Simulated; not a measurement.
# CH7Al2BOSi at 11 levels of theory: results, times and hardware

CH7Al2BOSi has 13 atoms, and is taken here as neutral and with spin multiplicity 1. A run at the CCSD(T)/def2-TZVPP level (317 basis functions) needed 21 min, on 4 threads of an Arm Neoverse V1.

Neighbour distances include: Al–Si 2.45 to 2.47 Å, Al–Al 2.77 Å, Al–O 1.72 to 1.73 Å, Al–B 2.13 Å. Single points, computed with an electronic-structure code. Hardware for each run: 4 threads of an Arm Neoverse V1.

| Method | Basis | Energy (hartree) | Correlation energy (hartree) | HOMO–LUMO gap (eV) | Dipole (D) | Wall time | Notes |
| --- | --- | --- | --- | --- | --- | --- | --- |
| BLYP-D4 | def2-TZVPP (317 functions) | −916.85332 | – | 2.29 | – | 3.8 s |  |
| revPBE-D4 | def2-TZVPP (317 functions) | −916.69668 | – | 2.30 | – | 3.5 s |  |
| B97M-V | def2-TZVPP (317 functions) | −916.68596 | – | 2.64 | – | 16 s |  |
| r²SCAN-D4 | def2-TZVPP (317 functions) | −916.72316 | – | 2.71 | 1.49 | 8.5 s | also forces |
| BHLYP-D4 | def2-TZVPP (317 functions) | −916.82367 | – | 5.93 | – | 6.0 s |  |
| HSE06-D4 | def2-TZVPP (317 functions) | −916.34337 | – | 3.32 | – | 6.5 s |  |
| PBE0-D4 | def2-TZVPP (317 functions) | −916.37064 | – | 4.08 | – | 6.0 s |  |
| B2PLYP | def2-TZVPP (317 functions) | −916.40993 | – | – | – | 11 s | 18 frozen orbitals |
| MP2 | def2-QZVPP (591 functions) | −915.25923 | −0.83055 | – | – | 50 s | 18 frozen orbitals |
| RPA@PBE | def2-TZVPP (317 functions) | −915.68683 | −1.36587 | – | – | 12 s | 18 frozen orbitals |
| CCSD(T) | def2-TZVPP (317 functions) | −915.26971 | −0.87024 | – | – | 21 min | 18 frozen orbitals |

On like hardware and at like settings, B2PLYP/def2-TZVPP took about 2.8 times as long as BLYP-D4/def2-TZVPP, RPA@PBE/def2-TZVPP about 3.2 times and CCSD(T)/def2-TZVPP about 330 times. No ratio to BLYP-D4/def2-TZVPP is drawn for r²SCAN-D4/def2-TZVPP or MP2/def2-QZVPP, since the runs differ in settings.

The CCSD(T)/def2-TZVPP run was launched with `dft run in.yaml --threads 4 --pin off --events-out ev --progress --plain --max-ram 10444MiB`.

Times are wall-clock times, each measured once on a host shared with other jobs, which makes it rough. The times of the program are those of a development build of December 2026. Unless noted, its times include a search for a lower state from other starts. The results hold for the settings shown, and need not be converged.
